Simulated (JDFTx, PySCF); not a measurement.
# What G₀W₀@PBE0 cost for AlNH2ClF

The system is AlNH2ClF in a periodic box. A run at the G₀W₀@PBE0 level (6 atoms, 1×1×1 k mesh) finished in 24 s in PySCF, on 2 threads of an Arm Neoverse V1, building on an earlier run.

Cell: 6 atoms, edges of 11.000, 13.000 and 12.000 Å, angles of 90°. Single points, computed with PySCF 2.14.0. Settings: Gaussian basis 6-31g* (all-electron); a 1×1×1 k mesh; no spin polarisation; integrals read from an earlier run. Each one ran with 2 threads of an Arm Neoverse V1.
- RPA@PBE (12 frozen bands; time includes a second solve with a finite-size correction): 26 s; correlation energy −3.566 eV/atom
- G₀W₀@PBE0 (12 frozen bands): 24 s; gap 11.01 eV

No cost ratio is given, because of a start from an earlier run. The 11.01 eV of G₀W₀@PBE0 is a quasiparticle gap; its starting point has 7.12 eV.

Cell: 6 atoms, edges of 11.000, 13.000 and 12.000 Å, angles of 90°. Its atoms' positions may differ from those above. Single point with forces, computed with JDFTx 1.7.0 (patched build). Settings: plane waves to 1143 eV with PseudoDojo-SR-PBE-0.5-standard with smoothed tails; a 1×1×1 k mesh; no spin polarisation. PBE result: gap 4.86 eV, largest force 0.417 eV/Å.

The G₀W₀@PBE0 run was launched with `OMP_NUM_THREADS=2 python -u run.py > log`.

Times are wall-clock times, each measured once on a host shared with other jobs, which makes it rough. Gaps lie between the cell's highest filled and lowest empty level on the k mesh. Results belong to these settings; their convergence is not shown here.
